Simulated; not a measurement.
# What PBE and RPA@PBE cost for Ge4O5

Ge4O5 has 9 atoms, and is taken here as neutral and with spin multiplicity 1. A run at the RPA@PBE/def2-SVP level (198 basis functions) took 9.0 s, on 4 threads of an Arm Neoverse V2, building on an earlier run. Every run below took under a minute.

Neighbour distances: Ge–Ge 2.95 Å, Ge–O 1.83 to 2.06 Å, O–O 1.46 Å. Single points, run with an electronic-structure code. Settings: no search from other starts; started from an earlier run. Each one ran with 4 threads of an Arm Neoverse V2.

| Method | Basis | Energy (hartree) | Correlation energy (hartree) | HOMO–LUMO gap (eV) | Wall time | Notes |
| --- | --- | --- | --- | --- | --- | --- |
| PBE-D4 | def2-SVP (198 functions) | −8681.33881 | – | 1.69 | 4.4 s |  |
| r²SCAN-D4 | def2-TZVP (347 functions) | −8684.22984 | – | 2.08 | 17 s |  |
| PBE0-D4 | def2-SVP (198 functions) | −8681.49191 | – | 3.91 | 7.5 s |  |
| B2PLYP | def2-TZVP (347 functions) | −8682.74922 | – | – | 34 s | 41 frozen orbitals |
| MP2 | def2-SVP (198 functions) | −8676.26634 | −1.76758 | – | 8.5 s | 41 frozen orbitals |
| RPA@PBE | def2-SVP (198 functions) | −8676.88379 | −2.56312 | – | 9.0 s | 41 frozen orbitals |

No ratio to PBE-D4/def2-SVP is drawn for the higher levels, because of different settings or a start from an earlier run.

The RPA@PBE/def2-SVP run was launched with `dft run in.yaml --threads 4 --pin off --events-out ev --progress --plain --max-ram 4787MiB`.

Times are wall-clock times, each measured once on a host shared with other jobs, which makes it rough. The times of the program are those of a development build of December 2026. The results hold for the settings shown, and need not be converged.
